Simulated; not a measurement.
# CH5BFNS: results and run times by method

CH5BFNS has 10 atoms, and is taken here as neutral and with spin multiplicity 1. A run at the CCSD(T)/def2-TZVPP level (236 basis functions) took 31 s, on 4 threads of an Intel Xeon 6975P-C (Granite Rapids). Every run below took under a minute.

Neighbour distances include: B–S 1.94 Å, C–F 1.31 Å, C–N 1.31 Å, B–C 1.57 Å. Single points, computed with an electronic-structure code. Each one ran with 4 threads of an Intel Xeon 6975P-C (Granite Rapids).

| Method | Basis | Energy (hartree) | Correlation energy (hartree) | HOMO–LUMO gap (eV) | Dipole (D) | Wall time | Notes |
| --- | --- | --- | --- | --- | --- | --- | --- |
| BLYP-D4 | def2-TZVPP (236 functions) | −618.81402 | – | 2.79 | – | 1.1 s |  |
| revPBE-D4 | def2-TZVPP (236 functions) | −618.74238 | – | 2.86 | – | 1.0 s |  |
| B97M-V | def2-TZVPP (236 functions) | −618.72279 | – | 3.39 | – | 3.2 s |  |
| r²SCAN-D4 | def2-TZVPP (236 functions) | −618.72283 | – | 3.26 | 5.45 | 2.0 s | also forces |
| CAM-B3LYP-D4 | def2-TZVPP (236 functions) | −618.78732 | – | 7.31 | – | 1.6 s |  |
| HSE06-D4 | def2-TZVPP (236 functions) | −618.46539 | – | 4.15 | – | 1.6 s |  |
| PBE0-D4 | def2-TZVPP (236 functions) | −618.48406 | – | 4.93 | – | 1.4 s |  |
| B2PLYP | def2-TZVPP (236 functions) | −618.56903 | – | – | – | 2.7 s | 9 frozen orbitals |
| MP2 | def2-QZVPP (448 functions) | −617.98322 | −0.98130 | – | – | 11 s | 9 frozen orbitals |
| RPA@PBE | def2-TZVPP (236 functions) | −618.39682 | −1.48090 | – | – | 2.8 s | 9 frozen orbitals |
| CCSD(T) | def2-TZVPP (236 functions) | −617.96973 | −0.98886 | – | – | 31 s | 9 frozen orbitals |

At the same numerical settings on the same kind of machine, B2PLYP/def2-TZVPP took about 2.6 times as long as BLYP-D4/def2-TZVPP, RPA@PBE/def2-TZVPP about 2.7 times and CCSD(T)/def2-TZVPP about 29 times. No ratio to BLYP-D4/def2-TZVPP is drawn for r²SCAN-D4/def2-TZVPP or MP2/def2-QZVPP, since the runs differ in settings.

Times are wall-clock times, each measured once on a shared host, where other jobs can slow it. The program was a development build of December 2026, and later builds may differ in speed. Unless noted, its times include a search for a lower state from other starts. The results hold for the settings shown, and need not be converged.
